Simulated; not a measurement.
# What PBE and r²SCAN cost for Ag2Te

The system is a crystal of composition Ag2Te. A relaxation of cell and atoms at the r²SCAN level (12 atoms, 6×8×6 k mesh) finished in 5.4 min, on 4 threads of an Arm Neoverse V2.

Starting cell: 12 atoms, space group P2_1/c, edges of 7.957, 4.505 and 9.060 Å, angles of 90°, 121.6° and 90°, 23.04 Å³ per atom. Relaxations of cell and atoms, run with an electronic-structure code. Settings: a 6×8×6 k mesh; no spin polarisation.

| Method | Basis | Relaxed volume (Å³/atom) | Gap (eV) | Wall time | Hardware |
| --- | --- | --- | --- | --- | --- |
| PBE | PAW, 420 eV | 23.51 | none | 18 min | 1 thread, Arm Neoverse V1 |
| r²SCAN | PAW, 500 eV | 23.09 | none | 5.4 min | 4 threads, Arm Neoverse V2 |

No cost ratio is given, since the runs differ in hardware and settings.

The r²SCAN run was launched with `dft run input.yaml --threads 4 --pin off --max-ram 8192MiB --backend cpu --events-out ev --progress --plain --runs-dir out`.

Each time is the wall time of a single run on a host shared with other jobs, which makes it rough. The times of the program are those of a development build of December 2026. Results belong to these settings; their convergence is not shown here.
